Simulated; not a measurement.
# Timings for C7H6: PBE, B2PLYP and more

C7H6 has 13 atoms, and is taken here with a charge of +1 and with spin multiplicity 2. A run at the B2PLYP/def2-TZVPP level took 16 s, on 4 threads of an Arm Neoverse V1. Every run below took under a minute.

Neighbour distances: C–C 1.20 to 1.50 Å, C–H 1.07 to 1.10 Å. Single points, run with an electronic-structure code. Settings: def2-TZVPP; unrestricted. Hardware for each run: 4 threads of an Arm Neoverse V1.

| Method | Energy (hartree) | Wall time | Notes |
| --- | --- | --- | --- |
| LDA | −267.51748 | 5.2 s |  |
| PBE-D4 | −269.68762 | 8.3 s |  |
| r²SCAN-D4 | −269.87333 | 17 s |  |
| B3LYP-D4 | −270.05594 | 13 s |  |
| PBE0-D4 | −269.70859 | 10 s |  |
| ωB97M-V | −269.91911 | 26 s |  |
| B2PLYP | −269.78855 | 16 s | 7 frozen orbitals |

No ratio to PBE-D4 is drawn for the higher levels, because of searches for a lower state.

The B2PLYP run was launched with `dft run input.yaml --threads 4 --pin off --max-ram 10240MiB --backend cpu --events-out ev --progress --plain --runs-dir out`.

Each time is the wall time of a single run on a shared host, where other jobs can slow it. The times of the program are those of a development build of December 2026. Unless noted, its times include a search for a lower state from other starts. The results hold for the settings shown, and need not be converged.
